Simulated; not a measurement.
# In4Bi3N: results and run times by method

The system is a crystal of composition In4Bi3N. A run at the HSE06 level (8 atoms, 4×4×4 k mesh) needed 2.1 min, on one NVIDIA H100 GPU and 2 threads of an AMD EPYC 7R13 (Zen 3).

Cell: 8 atoms, space group I-42m, edges of 7.609 Å, angles of 130.6°, 130.6° and 72.4°, 30.99 Å³ per atom. Single points with forces, stress and bands on a path, run with an electronic-structure code. Settings: no spin polarisation.

| Method | Basis | k mesh | Gap (eV) | Pressure (GPa) | Largest force (eV/Å) | Wall time | Hardware |
| --- | --- | --- | --- | --- | --- | --- | --- |
| PBE | PAW, 420 eV | 6×6×6 | none | 1.7 | 0.016 | 38 s | 2 threads, AMD EPYC 7R13 (Zen 3) |
| r²SCAN | PAW, 500 eV | 6×6×6 | none | 0.0 | 0.002 | 37 s | 2 threads, AMD EPYC 7R13 (Zen 3) |
| HSE06 | PAW, 420 eV | 4×4×4 | none | −0.4 | 0.013 | 2.1 min | 1 × NVIDIA H100 + 2 threads, AMD EPYC 7R13 (Zen 3) |

No ratio to PBE is drawn for r²SCAN or HSE06, since the runs differ in hardware or settings.

Starting cell: 8 atoms, space group I-42m, edges of 7.699 Å, angles of 130.6°, 130.6° and 72.5°, 32.16 Å³ per atom. Relaxation of cell and atoms, computed with an electronic-structure code. Further output: fields on a grid. Settings: plane waves to 500 eV with PAW; a 6×6×6 k mesh; no spin polarisation. r²SCAN took 2.4 min on 2 threads of an AMD EPYC 7R13 (Zen 3). Result: relaxed volume 30.99 Å³/atom, no gap.

The r²SCAN (relaxation) run was launched with `dft run input.yaml --threads 2 --pin off --max-ram 20275MiB --backend cpu --events-out ev --progress --plain --runs-dir out`.

Times are wall-clock times, each measured once on a host shared with other jobs, which makes it rough. Other jobs may have used the GPU too. The times of the program are those of a development build of December 2026. Results belong to these settings; their convergence is not shown here.
